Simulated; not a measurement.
# The cost of calculations on C8H6BF3Se

C8H6BF3Se (SMILES FB1[Se]CCc2c(F)cc(F)cc21) has 19 atoms, and is taken here as neutral and with spin multiplicity 1. A run at the r²SCAN-D4/def2-SVP level (230 basis functions) finished in 3.3 s, on 8 threads of an Intel Xeon Platinum 8259CL (Cascade Lake). Every run below took under ten seconds.

Neighbour distances include: C–Se 1.99 Å, B–Se 1.90 Å, C–F 1.34 to 1.35 Å, B–F 1.33 Å. Single points, computed with an electronic-structure code. Each run used 8 threads of an Intel Xeon Platinum 8259CL (Cascade Lake).

| Method | Basis | Energy (hartree) | HOMO–LUMO gap (eV) | Wall time | Notes |
| --- | --- | --- | --- | --- | --- |
| r²SCAN-D4 | def2-SVP (230 functions) | −3033.41540 | 3.88 | 3.3 s | no search from other starts |
| HF | STO-3G (84 functions) | −2994.90720 | – | 0.71 s |  |

No cost ratio is given, since the runs differ in settings.

The r²SCAN-D4/def2-SVP run was launched with `dft run input.yaml --threads 8 --pin off --max-ram 13920MiB --events-out events.jsonl --progress --plain --runs-dir runs`.

Each time is the wall time of a single run on a shared host, where other jobs can slow it. The program was a development build of December 2026, and later builds may differ in speed. Unless noted, its times include a search for a lower state from other starts. The results hold for the settings shown, and need not be converged.
